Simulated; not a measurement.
# Timings for CHB2: PBE, CCSD(T) and more

CHB2 has 4 atoms, and is taken here with a charge of −1 and with spin multiplicity 1. A run at the CCSD(T)/def2-TZVPPD level (128 basis functions) needed 3.2 s, on 2 threads of an Arm Neoverse V1. Every run below took under ten seconds.

Neighbour distances: B–C 1.36 to 1.43 Å, B–H 1.19 Å. Single points, run with an electronic-structure code. Settings: def2-TZVPPD (128 functions). Hardware for each run: 2 threads of an Arm Neoverse V1.

| Method | Energy (hartree) | Correlation energy (hartree) | HOMO–LUMO gap (eV) | Wall time | Notes |
| --- | --- | --- | --- | --- | --- |
| PBE-D4 | −88.18850 | – | – | 0.90 s |  |
| r²SCAN-D4 | −88.25966 | – | – | 1.9 s |  |
| B3LYP-D4 | −88.33831 | – | – | 1.1 s |  |
| PBE0-D4 | −88.19623 | – | 3.59 | 0.95 s |  |
| ωB97M-V | −88.28774 | – | – | 3.8 s |  |
| CCSD(T) | −88.09759 | −0.38472 | – | 3.2 s | 3 frozen orbitals |

On like hardware and at like settings, ωB97M-V took about 2.0 times as long as r²SCAN-D4, and CCSD(T) about 1.7 times. No ratio to r²SCAN-D4 is drawn for PBE0-D4, because of a very short run.

The CCSD(T) run was launched with `dft run in.yaml --threads 2 --pin off --events-out ev --progress --plain --max-ram 4352MiB`.

Each time is the wall time of a single run on a host shared with other jobs, which makes it rough. The program was a development build of December 2026, and later builds may differ in speed. Unless noted, its times include a search for a lower state from other starts. Results belong to these settings; their convergence is not shown here.
